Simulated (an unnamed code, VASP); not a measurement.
# How long does r²SCAN take for Mg6O6?

The system is a slab of composition Mg6O6. A relaxation of the atoms at the r²SCAN level (12 atoms, 9×9×1 k mesh) needed 2.7 min in the unnamed code, on 1 thread of an Arm Neoverse V1.

Starting cell: 12 atoms, edges of 3.008, 3.008 and 25.635 Å, angles of 90°. Relaxation of the atoms, computed with VASP 6.6.1. Settings: plane waves to 520 eV with PAW (Mg, O); a 9×9×1 k mesh; no spin polarisation; PBE. Result: gap 3.59 eV.

Another structure of this composition, at the start: 12 atoms, edges of 2.973, 2.973 and 25.511 Å, angles of 90°. Relaxation of the atoms, run with the unnamed code. Settings: plane waves to 500 eV with PAW; a 9×9×1 k mesh; no spin polarisation. r²SCAN took 2.7 min on 1 thread of an Arm Neoverse V1. Result: gap 4.31 eV.

The r²SCAN run was launched with `dft run input.yaml --threads 1 --pin off --max-ram 2560MiB --backend cpu --events-out ev --progress --plain --runs-dir out`.

Times are wall-clock times, each measured once on a shared host, where other jobs can slow it. The unnamed code was a development build of December 2026, and later builds may differ in speed. Gaps lie between the cell's highest filled and lowest empty level on the k mesh. The results hold for the settings shown, and need not be converged.
